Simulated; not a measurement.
# Si3H at 5 levels of theory: results, times and hardware

Si3H has 4 atoms, and is taken here with a charge of +1 and with spin multiplicity 3, which need not be its ground state. A run at the CCSD(T)/cc-pVDZ level (59 basis functions) needed 83 s, on 1 thread of an AMD EPYC. Every run below took under five minutes.

Neighbour distances: Si–Si 2.28 Å, Si–H 1.55 Å. Single points, run with an electronic-structure code. Settings: cc-pVDZ (59 functions). Each one ran with 1 thread of an AMD EPYC.

| Method | Energy (hartree) | Correlation energy (hartree) | Wall time | Notes |
| --- | --- | --- | --- | --- |
| PBE | −868.19661 | – | 24 s | unrestricted |
| HF | −866.97649 | – | 16 s | unrestricted |
| PBE0 | −868.26844 | – | 28 s | unrestricted |
| MRCISD+Q(10,10) | −867.23656 | – | 67 s | frozen core; restricted open-shell |
| CCSD(T) | −867.23701 | −0.26052 | 83 s | 15 frozen orbitals; unrestricted |

No ratio to PBE is drawn for PBE0, MRCISD+Q(10,10) or CCSD(T), because of different settings or searches for a lower state.

The CCSD(T) run was launched with `dft run in.yaml --threads 1 --pin off --events-out ev --progress --plain --max-ram 2393MiB`.

Each time is the wall time of a single run on a host shared with other jobs, which makes it rough. The times of the program are those of a development build of December 2026. Unless noted, its times include a search for a lower state from other starts. Results belong to these settings; their convergence is not shown here.
